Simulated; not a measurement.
# The cost of calculations on AlSiNH4F2

AlSiNH4F2 has 9 atoms, and is taken here as neutral and with spin multiplicity 1. A run at the r²SCAN-D4/def2-SVP level (98 basis functions) took 0.88 s, on 2 threads of an Intel Xeon 6975P-C (Granite Rapids).

Neighbour distances include: Si–F 1.60 Å, Al–F 1.68 Å, Si–N 1.74 Å, Si–H 1.45 to 1.46 Å. No bond of normal length joins AlF and SiNH4F, which come within 2.48 Å. Single points, run with an electronic-structure code. Each one ran with 2 threads of an Intel Xeon 6975P-C (Granite Rapids).
- r²SCAN-D4 (def2-SVP, 98 functions; no search from other starts): 0.88 s; energy −788.36360 hartree, HOMO–LUMO gap 3.75 eV
- HF (STO-3G, 37 functions): 0.12 s; energy −776.77948 hartree

No cost ratio is given, since the runs differ in settings.

The r²SCAN-D4/def2-SVP run was launched with `dft run input.yaml --threads 2 --pin off --max-ram 4350MiB --events-out events.jsonl --progress --plain --runs-dir runs`.

Times are wall-clock times, each measured once on a host shared with other jobs, which makes it rough. The program was a development build of December 2026, and later builds may differ in speed. Unless noted, its times include a search for a lower state from other starts. Results belong to these settings; their convergence is not shown here.
